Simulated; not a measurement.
# The cost of calculations on C7H7N

C7H7N (SMILES C=CC(C=C)=CC#N) has 15 atoms, and is taken here as neutral and with spin multiplicity 1. A run at the r²SCAN-D4/def2-SVP level (147 basis functions) finished in 4.5 s, on 2 threads of an Arm Neoverse V1.

Neighbour distances: C–N 1.15 Å, C–C 1.33 to 1.46 Å, C–H 1.08 Å. Single points, run with an electronic-structure code. Hardware for each run: 2 threads of an Arm Neoverse V1.

| Method | Basis | Energy (hartree) | HOMO–LUMO gap (eV) | Wall time | Notes |
| --- | --- | --- | --- | --- | --- |
| r²SCAN-D4 | def2-SVP (147 functions) | −325.19187 | 3.28 | 4.5 s | no search from other starts |
| HF | STO-3G (47 functions) | −319.50834 | – | 0.35 s |  |

No ratio is drawn from the two times, since the runs differ in settings.

The r²SCAN-D4/def2-SVP run was launched with `dft run input.yaml --threads 2 --pin off --max-ram 5220MiB --events-out events.jsonl --progress --plain --runs-dir runs`.

Times are wall-clock times, each measured once on a shared host, where other jobs can slow it. The times of the program are those of a development build of December 2026. Unless noted, its times include a search for a lower state from other starts. The results hold for the settings shown, and need not be converged.
